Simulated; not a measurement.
# The cost of calculations on C5H7

C5H7 has 12 atoms, and is taken here as neutral and with spin multiplicity 2. A run at the CCSD(T)/def2-TZVP level (197 basis functions) took 8.2 min, on 4 threads of an Arm Neoverse V2, building on an earlier run. Every run below took under ten minutes.

Neighbour distances: C–C 1.37 to 1.42 Å, C–H 1.09 to 1.10 Å. Single points, run with an electronic-structure code. Settings: def2-TZVP (197 functions); unrestricted; no search from other starts; started from an earlier run. Each one ran with 4 threads of an Arm Neoverse V2.

| Method | Energy (hartree) | Correlation energy (hartree) | Dipole (D) | Wall time | Notes |
| --- | --- | --- | --- | --- | --- |
| PBE-D4 | −194.47233 | – | 0.15 | 2.6 s | also forces |
| r²SCAN-D4 | −194.61532 | – | – | 4.1 s |  |
| BHLYP-D4 | −194.61880 | – | – | 3.3 s |  |
| PBE0-D4 | −194.49451 | – | – | 3.0 s |  |
| ωB97X-V | −194.66821 | – | – | 7.5 s |  |
| RPA@PBE | −194.65805 | −1.29349 | – | 3.5 s | 5 frozen orbitals |
| CCSD(T) | −194.27270 | −0.84364 | – | 8.2 min | 5 frozen orbitals |

No ratio to PBE-D4 is drawn for the higher levels, since the runs differ in settings. ⟨S²⟩ of the unrestricted determinant reaches 1.20, against 0.75 for a pure spin state.

The CCSD(T) run was launched with `dft run in.yaml --threads 4 --pin off --events-out ev --progress --plain --max-ram 4787MiB`.

Each time is the wall time of a single run on a shared host, where other jobs can slow it. The program was a development build of December 2026, and later builds may differ in speed. Results belong to these settings; their convergence is not shown here.
